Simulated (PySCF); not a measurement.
# The cost of calculations on C4HF4O3

C4HF4O3 (SMILES O=C([O-])OC(F)C(F)=C(F)F) has 12 atoms, and is taken here with a charge of −1 and with spin multiplicity 1. An NMR calculation at the PBE0/pcSseg-1 level (192 basis functions) took 41 s in PySCF, on 1 thread of an Intel Xeon Platinum 8488C (Sapphire Rapids). Every run below took under a minute.

Neighbour distances: C–F 1.32 to 1.43 Å, C–O 1.19 to 1.65 Å, C–C 1.32 to 1.52 Å, C–H 1.11 Å. NMR calculations, run with PySCF 2.14.0 (with in-house routines). Settings: pcSseg-1 (192 functions); density fitting. Each run used 1 thread of an Intel Xeon Platinum 8488C (Sapphire Rapids).

| Method | Mean C shielding (ppm) | Mean H shielding (ppm) | HOMO–LUMO gap (eV) | Wall time | Notes |
| --- | --- | --- | --- | --- | --- |
| KT2 | 47.8 | 24.26 | 5.28 | 25 s | continuum solvent, water |
| PBE0 | 43.9 | 24.49 | 7.11 | 41 s | also field gradients and fields on a grid |

No ratio is drawn from the two times, since the runs differ in settings.

Times are wall-clock times, each measured once on a shared host, where other jobs can slow it. Results belong to these settings; their convergence is not shown here.
